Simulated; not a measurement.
# Timings for MgAl47N48H: PBE, HSE06 and more

The system is a supercell of composition MgAl47N48H. A run at the HSE06 level (97 atoms, 1×1×1 shifted k mesh) took 5.6 min, on 7 threads of an Arm Neoverse V2. Every run below took under ten minutes.

Cell: 97 atoms, edges of 9.341, 10.787 and 9.967 Å, angles of 90°, 10.35 Å³ per atom. Single points with forces, populations and analysis of states, computed with an electronic-structure code. Settings: a 1×1×1 shifted k mesh; no spin polarisation; symmetry off.

| Method | Basis | Gap (eV) | Largest force (eV/Å) | Wall time | Hardware |
| --- | --- | --- | --- | --- | --- |
| LDA | PAW, 420 eV | 4.94 | 0.051 | 3.1 s | 1 × NVIDIA H100 + 4 threads, AMD EPYC 7R13 (Zen 3) |
| PBE | PAW, 420 eV | 4.93 | 0.240 | 3.2 s | 1 × NVIDIA H100 + 4 threads, AMD EPYC 7R13 (Zen 3) |
| r²SCAN | PAW, 500 eV | 5.57 | 0.616 | 5.0 s | 1 × NVIDIA H100 + 4 threads, AMD EPYC 7R13 (Zen 3) |
| HSE06 | PAW, 420 eV | 6.35 | 0.667 | 5.6 min | 7 threads, Arm Neoverse V2 |
| PBE0 | PAW, 420 eV | 7.10 | 0.679 | 21 s | 1 × NVIDIA H100 + 4 threads, AMD EPYC 7R13 (Zen 3) |

No ratio to PBE is drawn for r²SCAN, HSE06 or PBE0, because of different hardware or settings or a GPU on a shared host. From PBE to HSE06 the gap goes from 4.93 to 6.35 eV.

The HSE06 run was launched with `dft run in.yaml --threads 7 --pin off --max-ram 26600MiB --runs-dir r --events-out ev --progress --plain`.

Each time is the wall time of a single run on a shared host, where other jobs can slow it. Other jobs may have used the GPU too. The times of the program are those of a development build of December 2026. Gaps lie between the cell's highest filled and lowest empty level on the k mesh. Results belong to these settings; their convergence is not shown here.
